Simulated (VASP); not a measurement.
# The cost of calculations on LiPrO3

The system is a crystal of composition LiPrO3. A run at the r²SCAN level (5 atoms, 7×7×7 k mesh) took 7.5 min in VASP, with 1 MPI rank on an Intel Xeon Platinum 8559C (Emerald Rapids). Every run below took under ten minutes.

Cell: 5 atoms, space group Pm-3m, edges of 3.791 Å, angles of 90°, 10.90 Å³ per atom. Single points with populations, run with VASP 6.6.1. Settings: a 7×7×7 k mesh; spin-polarised. Hardware for each run: 1 MPI rank on an Intel Xeon Platinum 8559C (Emerald Rapids).
- LDA (plane waves to 750 eV with PAW (Li_sv, O, Pr)): 2.2 min; no gap, pressure −23.2 GPa, net moment 1.12 μB
- PBEsol (plane waves to 750 eV with PAW (Li_sv, O, Pr)): 2.5 min; no gap, pressure −19.6 GPa, net moment 0.00 μB
- r²SCAN (plane waves to 830 eV with PAW (Li_sv, O, Pr)): 7.5 min; no gap, pressure −17.4 GPa, net moment 0.17 μB

No ratio to LDA is drawn for r²SCAN, since the runs differ in settings. The time of r²SCAN includes a first step with PBE, which took 1.9 min.

Each step of the r²SCAN run was launched with `mpirun -np 1 vasp_std > vasp.out`.

Each time is the wall time of a single run on a host shared with other jobs, which makes it rough. Some runs may not have reached the lowest state. Results belong to these settings; their convergence is not shown here.
